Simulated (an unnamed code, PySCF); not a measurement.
# What BP86 cost for C4H10

C4H10 has 14 atoms, and is taken here with a charge of +1 and with spin multiplicity 2. A run at the CCSD(T)/cc-pVDZ level (106 basis functions) finished in the unnamed code, on 1 thread of an Arm Neoverse V1.

Neighbour distances: C–C 1.52 Å, C–H 1.10 Å. Single points, run with PySCF 2.14.0 (with in-house routines). Settings: def2-TZVP (184 functions); unrestricted; density fitting. Each run used 1 thread of an Arm Neoverse V1.
- BP86-D3(BJ): 2.6 min; energy −158.12293 hartree
- HF: 9.7 s; energy −156.93273 hartree
- PBE0-D3(BJ): 46 s; energy −157.90653 hartree

At the same numerical settings on the same kind of machine, PBE0-D3(BJ) took about 0.30 times as long as BP86-D3(BJ). A ratio under one can come from fewer iterations or a quieter host.

Another geometry was used too. Neighbour distances: C–C 1.52 Å, C–H 1.09 to 1.10 Å. Single points, run with the unnamed code. Settings: cc-pVDZ (106 functions); unrestricted. Each one ran with 1 thread of an Arm Neoverse V1.
- MP2 (4 frozen orbitals): energy −157.46890 hartree, correlation energy −0.56115 hartree
- CCSD(T) (4 frozen orbitals): energy −157.55579 hartree, correlation energy −0.64803 hartree

MP2 gives 87 % of the correlation energy of CCSD(T).

The CCSD(T)/cc-pVDZ run was launched with `dft run input.yaml --threads 1 --pin off --max-ram 3480MiB --events-out events.jsonl --progress --plain --runs-dir runs`.

Times are wall-clock times, each measured once on a host shared with other jobs, which makes it rough. Results belong to these settings; their convergence is not shown here.
